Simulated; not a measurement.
# Timings for LiAlSiH4S: PBE, CCSD(T) and more

LiAlSiH4S has 8 atoms, and is taken here as neutral and with spin multiplicity 1. A run at the CCSD(T)/def2-TZVPP level (201 basis functions) finished in 44 s, on 2 threads of an Arm Neoverse V2. Every run below took under a minute.

Neighbour distances include: Si–S 2.23 Å, Al–Si 2.34 Å, Li–S 2.35 Å, Li–Si 2.54 Å. Single points, computed with an electronic-structure code. Settings: def2-TZVPP (201 functions). Each run used 2 threads of an Arm Neoverse V2.
- PBE-D4: 2.7 s; energy −939.61307 hartree
- r²SCAN-D4: 6.0 s; energy −940.00574 hartree
- B3LYP-D4: 3.6 s; energy −940.17211 hartree
- PBE0-D4: 3.6 s; energy −939.70049 hartree, HOMO–LUMO gap 3.61 eV
- ωB97M-V: 12 s; energy −940.00870 hartree
- CCSD(T) (15 frozen orbitals): 44 s; energy −938.71100 hartree, correlation energy −0.51098 hartree

At the same numerical settings on the same kind of machine, r²SCAN-D4 took about 2.3 times as long as PBE-D4, ωB97M-V about 4.5 times and CCSD(T) about 17 times.

The CCSD(T) run was launched with `dft run in.yaml --threads 2 --pin off --events-out ev --progress --plain --max-ram 4352MiB`.

Times are wall-clock times, each measured once on a shared host, where other jobs can slow it. The program was a development build of December 2026, and later builds may differ in speed. Unless noted, its times include a search for a lower state from other starts. Results belong to these settings; their convergence is not shown here.
